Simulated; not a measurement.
# Timings for Hf32AlO64: PBE, HSE06 and more

The system is a supercell of composition Hf32AlO64 with a charge of +2 per cell. A run at the HSE06 level (97 atoms, 1×1×1 k mesh) finished in 83 s, on one NVIDIA H100 GPU and 4 threads of an AMD EPYC 7R13 (Zen 3), building on an earlier run. Every run below took under five minutes.

Cell: 97 atoms, edges of 10.589, 11.438 and 10.203 Å, angles of 90°, 90° and 62.4°, 11.29 Å³ per atom. Single points with forces, run with an electronic-structure code. Settings: spin-polarised; total moment held. Each run used one NVIDIA H100 GPU and 4 threads of an AMD EPYC 7R13 (Zen 3).
- PBE (plane waves to 420 eV with PAW (an earlier set); 2×2×2 shifted mesh; started from an earlier run; also populations, field gradients and analysis of states): 39 s; gap 0.74 eV, largest force 0.056 eV/Å, net moment 1.00 μB
- r²SCAN (plane waves to 500 eV with PAW (an earlier set); 1×1×1 mesh): 6.3 s; gap 1.12 eV, largest force 0.213 eV/Å, net moment 1.00 μB
- HSE06 (plane waves to 420 eV with PAW (an earlier set); 1×1×1 mesh; started from an earlier run; also populations, field gradients and analysis of states): 83 s; gap 1.71 eV, largest force 0.260 eV/Å, net moment 1.00 μB

No ratio to PBE is drawn for r²SCAN or HSE06, since the runs differ in settings.

Times are wall-clock times, each measured once on a host shared with other jobs, which makes it rough. Other jobs may have used the GPU too. The program was a development build of December 2026, and later builds may differ in speed. With spin, its times can include a search for a lower state. Gaps lie between the cell's highest filled and lowest empty level on the k mesh. Results belong to these settings; their convergence is not shown here.
